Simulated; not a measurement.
# C7H14 at 2 levels of theory: results, times and hardware

C7H14 (SMILES CC1CCC(C)C1) has 21 atoms, and is taken here as neutral and with spin multiplicity 3, which need not be its ground state. A run at the PBE0/aug-cc-pVTZ level (644 basis functions) finished in 42 s, on one NVIDIA H100 GPU and 2 threads of an AMD EPYC 7R13 (Zen 3). Every run below took under a minute.

Neighbour distances: C–C 1.52 to 1.54 Å, C–H 1.09 to 1.10 Å. Single point with forces, run with an electronic-structure code. Settings: aug-pcseg-2 (644 functions); unrestricted. LC-ωPBE took 38 s on one NVIDIA H100 GPU and 2 threads of an AMD EPYC 7R13 (Zen 3). Result: energy −274.82226 hartree, dipole 10.10 D.

Neighbour distances: C–C 1.52 to 1.54 Å, C–H 1.09 to 1.10 Å. Single point, computed with an electronic-structure code. Settings: aug-cc-pVTZ (644 functions); unrestricted. PBE0 took 42 s on one NVIDIA H100 GPU and 2 threads of an AMD EPYC 7R13 (Zen 3). Result: energy −274.66371 hartree.

The PBE0/aug-cc-pVTZ run was launched with `dft run in.yaml --threads 2 --pin off --events-out ev --progress --plain --max-ram 32768MiB --backend cuda --devices 0, --max-vram 18GiB`.

Times are wall-clock times, each measured once on a host shared with other jobs, which makes it rough. Other jobs may have used the GPU too. The times of the program are those of a development build of December 2026. Unless noted, its times include a search for a lower state from other starts. The results hold for the settings shown, and need not be converged.
